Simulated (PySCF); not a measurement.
# C5H7O: results and run times by method

C5H7O (SMILES CC#CCC[O-]) has 13 atoms, and is taken here with a charge of −1 and with spin multiplicity 1. An NMR calculation at the PBE0/pcSseg-1 level (137 basis functions) finished in 13 s in PySCF, on 1 thread of an Arm Neoverse V1.

Neighbour distances: C–O 1.29 Å, C–C 1.20 to 1.62 Å, C–H 1.09 to 1.15 Å. NMR calculations, run with PySCF 2.14.0 (with in-house routines). Settings: pcSseg-1 (137 functions); density fitting. Each one ran with 1 thread of an Arm Neoverse V1.

| Method | Mean C shielding (ppm) | Mean H shielding (ppm) | HOMO–LUMO gap (eV) | Wall time | Notes |
| --- | --- | --- | --- | --- | --- |
| LC-ωPBE | 129.3 | 28.86 | 8.72 | 21 s |  |
| PBE0 | 124.9 | 28.50 | 4.06 | 13 s | also field gradients and a triplet excitation |

No ratio is drawn from the two times, since the runs differ in settings.

Each time is the wall time of a single run on a shared host, where other jobs can slow it. Results belong to these settings; their convergence is not shown here.
